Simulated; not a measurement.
# Timings for Na4Te3: PBE, RPA@PBE and more

Na4Te3 has 7 atoms, and is taken here with a charge of −1 and with spin multiplicity 2. A run at the RPA@PBE/def2-SVPD level (177 basis functions) took 19 s, on 4 threads of an Arm Neoverse V2, building on an earlier run. Every run below took under a minute.

Neighbour distances: Te–Te 2.86 Å, Na–Te 2.92 to 3.06 Å, Na–Na 3.38 to 3.89 Å. Single points, computed with an electronic-structure code. Settings: unrestricted; no search from other starts; core potential; started from an earlier run. Each run used 4 threads of an Arm Neoverse V2.
- PBE-D4 (def2-SVP, 138 functions; also forces): 7.0 s; energy −1452.83962 hartree
- r²SCAN-D4 (def2-SVP, 138 functions): 19 s; energy −1453.52268 hartree
- HSE06-D4 (def2-SVP, 138 functions): 10 s; energy −1452.93493 hartree
- PBE0-D4 (def2-SVP, 138 functions): 12 s; energy −1452.95937 hartree
- MP2 (def2-SVPD, 177 functions; 16 frozen orbitals): 13 s; energy −1448.91857 hartree, correlation energy −0.41567 hartree
- RPA@PBE (def2-SVPD, 177 functions; 16 frozen orbitals): 19 s; energy −1449.13262 hartree, correlation energy −0.68090 hartree

No ratio to PBE-D4/def2-SVP is drawn for the higher levels, since the runs differ in settings.

The RPA@PBE/def2-SVPD run was launched with `dft run in.yaml --threads 4 --pin off --events-out ev --progress --plain --max-ram 4787MiB`.

Each time is the wall time of a single run on a shared host, where other jobs can slow it. The times of the program are those of a development build of December 2026. The results hold for the settings shown, and need not be converged.
